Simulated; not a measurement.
How long does HSE06 take for Si15C15H2?

The system is a slab of composition Si15C15H2. A run at the HSE06 level (32 atoms, 4×4×1 k mesh) finished in 90 s, on one NVIDIA H100 GPU and 2 threads of an AMD EPYC 7R13 (Zen 3).

Cell: 32 atoms, edges of 3.081, 3.081 and 51.345 Å, angles of 90°, 90° and 120°. Single point with forces, populations and analysis of states, run with an electronic-structure code. Settings: plane waves to 420 eV with PAW; a 4×4×1 k mesh; no spin polarisation. HSE06 took 90 s on one NVIDIA H100 GPU and 2 threads of an AMD EPYC 7R13 (Zen 3). Result: gap 2.29 eV, largest force 0.327 eV/Å.

Starting cell: 32 atoms, edges of 3.081, 3.081 and 51.345 Å, angles of 90°, 90° and 120°. Its atoms' positions may differ from those above. Relaxation of the atoms, computed with an electronic-structure code. Further output: populations. Settings: plane waves to 420 eV with PAW; a 6×6×1 k mesh; no spin polarisation. PBEsol took 65 s on one NVIDIA H100 GPU and 2 threads of an AMD EPYC 7R13 (Zen 3). Result: gap 1.32 eV.

The HSE06 run was launched with:
    dft run in.yaml --threads 2 --pin off --max-ram 30400MiB --runs-dir r --events-out ev --progress --plain --backend cuda --devices 0, --max-vram 18GiB

Each time is the wall time of a single run on a host shared with other jobs, which makes it rough. Other jobs may have used the GPU too. The program was a development build of December 2026, and later builds may differ in speed. Gaps lie between the cell's highest filled and lowest empty level on the k mesh. The results hold for the settings shown, and need not be converged.
